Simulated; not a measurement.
# How long does MP2 take for CoSi2?

CoSi2 has 3 atoms, and is taken here with a charge of −1 and with spin multiplicity 1. A run at the MP2/def2-TZVPD level (134 basis functions) needed 5.5 s, on 4 threads of an Intel Xeon Platinum 8375C (Ice Lake), building on an earlier run.

Neighbour distances: Co–Si 2.13 Å, Si–Si 2.38 Å. Single points, run with an electronic-structure code. Settings: def2-TZVPD (134 functions); no search from other starts; started from an earlier run. Hardware for each run: 4 threads of an Intel Xeon Platinum 8375C (Ice Lake).

| Method | Energy (hartree) | Correlation energy (hartree) | HOMO–LUMO gap (eV) | Wall time | Notes |
| --- | --- | --- | --- | --- | --- |
| LDA | −1956.94147 | – | – | 1.5 s |  |
| PBE-D4 | −1961.25414 | – | – | 3.3 s |  |
| r²SCAN-D4 | −1961.67044 | – | – | 6.5 s |  |
| HF | −1959.02639 | – | 6.03 | 1.4 s | also forces |
| BHLYP-D4 | −1961.60549 | – | 3.85 | 3.0 s |  |
| PBE0-D4 | −1961.23372 | – | 1.98 | 2.6 s |  |
| B2PLYP | −1961.27120 | – | – | 3.2 s | 15 frozen orbitals |
| MP2 | −1959.91635 | −0.88996 | – | 5.5 s | 15 frozen orbitals |

No ratio to PBE-D4 is drawn for the higher levels, because of a start from an earlier run. The highest filled level lies above zero in at least one run, where the extra charge is then held only by the finite basis.

The MP2 run was launched with `dft run in.yaml --threads 4 --pin off --events-out ev --progress --plain --max-ram 3916MiB`.

Times are wall-clock times, each measured once on a shared host, where other jobs can slow it. The program was a development build of December 2026, and later builds may differ in speed. Results belong to these settings; their convergence is not shown here.
